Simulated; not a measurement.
# Timings for CH7GeNS: PBE, CCSD(T) and more

CH7GeNS (SMILES [CH3][GeH]([NH2])[SH]) has 11 atoms, and is taken here as neutral and with spin multiplicity 1. A run at the CCSD(T)/def2-TZVPP level (250 basis functions) finished in 3.2 min, on 4 threads of an Arm Neoverse V2. Every run below took under five minutes.

Neighbour distances include: Ge–S 2.23 Å, Ge–N 1.83 Å, Ge–C 1.94 Å, Ge–H 1.55 Å. Single points, computed with an electronic-structure code. Each one ran with 4 threads of an Arm Neoverse V2.

| Method | Basis | Energy (hartree) | Correlation energy (hartree) | HOMO–LUMO gap (eV) | Dipole (D) | Wall time | Notes |
| --- | --- | --- | --- | --- | --- | --- | --- |
| PBE-D4 | def2-TZVPP (250 functions) | −2571.75881 | – | 5.42 | 2.22 | 2.5 s | also forces |
| r²SCAN-D4 | def2-TZVPP (250 functions) | −2572.27834 | – | 6.02 | 2.30 | 5.5 s | also forces |
| PBE0-D4 | def2-TZVPP (250 functions) | −2571.86003 | – | 7.57 | – | 3.4 s |  |
| ωB97M-V | def2-TZVPP (250 functions) | −2572.17572 | – | 11.43 | 2.31 | 12 s | also forces |
| ωB97X-V | def2-TZVPP (250 functions) | −2572.09049 | – | 11.95 | – | 8.5 s |  |
| B2PLYP | def2-TZVPP (250 functions) | −2571.78832 | – | – | – | 6.0 s | 16 frozen orbitals |
| MP2 | def2-QZVPP (483 functions) | −2570.59485 | −1.14119 | – | – | 25 s | 16 frozen orbitals |
| CCSD(T) | def2-TZVPP (250 functions) | −2570.30690 | −0.91115 | – | – | 3.2 min | 16 frozen orbitals |

With matching settings and hardware, r²SCAN-D4/def2-TZVPP took about 2.2 times as long as PBE-D4/def2-TZVPP, and ωB97M-V/def2-TZVPP about 4.8 times. No ratio to PBE-D4/def2-TZVPP is drawn for the other higher levels, since the runs differ in settings.

The CCSD(T)/def2-TZVPP run was launched with `dft run in.yaml --threads 4 --pin off --events-out ev --progress --plain --max-ram 10444MiB`.

Each time is the wall time of a single run on a shared host, where other jobs can slow it. The program was a development build of December 2026, and later builds may differ in speed. Unless noted, its times include a search for a lower state from other starts. The results hold for the settings shown, and need not be converged.
